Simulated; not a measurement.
# The cost of calculations on C3H3FO2Zn

C3H3FO2Zn (SMILES [F][Zn-]1[O]C=CC=[O+]1) has 10 atoms, and is taken here as neutral and with spin multiplicity 1. A run at the CCSD(T)/def2-SVP level (130 basis functions) finished in 7.5 s, on 4 threads of an AMD EPYC 9R45 (Zen 5).

Neighbour distances include: Zn–F 1.77 Å, Zn–O 1.93 Å, C–O 1.26 Å, C–C 1.39 Å. Single points, run with an electronic-structure code. Each run used 4 threads of an AMD EPYC 9R45 (Zen 5).

| Method | Basis | Energy (hartree) | Correlation energy (hartree) | HOMO–LUMO gap (eV) | Dipole (D) | Wall time | Notes |
| --- | --- | --- | --- | --- | --- | --- | --- |
| BLYP-D4 | def2-TZVPP (292 functions) | −2146.06615 | – | 3.49 | – | 1.4 s |  |
| revPBE-D4 | def2-TZVPP (292 functions) | −2145.81922 | – | 3.45 | – | 1.4 s |  |
| B97M-V | def2-TZVPP (292 functions) | −2145.59592 | – | 3.94 | – | 5.0 s |  |
| r²SCAN-D4 | def2-TZVPP (292 functions) | −2145.84040 | – | 3.85 | 5.28 | 2.8 s | also forces |
| HSE06-D4 | def2-TZVPP (292 functions) | −2145.37234 | – | 4.72 | – | 2.5 s |  |
| PBE0-D4 | def2-TZVPP (292 functions) | −2145.39111 | – | 5.49 | – | 2.2 s |  |
| ωB97X-V | def2-TZVPP (292 functions) | −2145.74009 | – | 9.87 | – | 4.8 s |  |
| B2PLYP | def2-TZVPP (292 functions) | −2145.50395 | – | – | – | 4.1 s | 15 frozen orbitals |
| MP2 | def2-TZVPP (292 functions) | −2144.21558 | −1.67395 | – | – | 3.1 s | 15 frozen orbitals |
| RPA@PBE | def2-TZVPP (292 functions) | −2144.85769 | −2.43554 | – | – | 3.8 s | 15 frozen orbitals |
| CCSD(T) | def2-SVP (130 functions) | −2143.12909 | −1.26836 | – | – | 7.5 s | 15 frozen orbitals |

With matching settings and hardware, B2PLYP/def2-TZVPP took about 2.9 times as long as BLYP-D4/def2-TZVPP, MP2/def2-TZVPP about 2.2 times and RPA@PBE/def2-TZVPP about 2.7 times. No ratio to BLYP-D4/def2-TZVPP is drawn for r²SCAN-D4/def2-TZVPP or CCSD(T)/def2-SVP, since the runs differ in settings.

The CCSD(T)/def2-SVP run was launched with `dft run in.yaml --threads 4 --pin off --events-out ev --progress --plain --max-ram 11315MiB`.

Each time is the wall time of a single run on a host shared with other jobs, which makes it rough. The program was a development build of December 2026, and later builds may differ in speed. Unless noted, its times include a search for a lower state from other starts. The results hold for the settings shown, and need not be converged.
